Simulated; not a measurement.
# CH4LiNaSi: results and run times by method

CH4LiNaSi has 8 atoms, and is taken here as neutral and with spin multiplicity 1. A run at the r²SCAN-D4/def2-SVP level (76 basis functions) finished in 3.6 s, on 1 thread of an Arm Neoverse V2.

Neighbour distances include: Si–C 1.90 Å, Li–Si 2.47 Å, Na–Li 2.59 Å, Li–C 2.40 Å. Single points, run with an electronic-structure code. Each one ran with 1 thread of an Arm Neoverse V2.

| Method | Basis | Energy (hartree) | Wall time | Notes |
| --- | --- | --- | --- | --- |
| r²SCAN-D4 | def2-SVP (76 functions) | −499.44932 | 3.6 s | no search from other starts |
| HF | STO-3G (32 functions) | −492.47886 | 0.14 s |  |

No cost ratio is given, since the runs differ in settings.

The r²SCAN-D4/def2-SVP run was launched with `dft run input.yaml --threads 1 --pin off --max-ram 2610MiB --events-out events.jsonl --progress --plain --runs-dir runs`.

Times are wall-clock times, each measured once on a shared host, where other jobs can slow it. The times of the program are those of a development build of December 2026. Unless noted, its times include a search for a lower state from other starts. The results hold for the settings shown, and need not be converged.
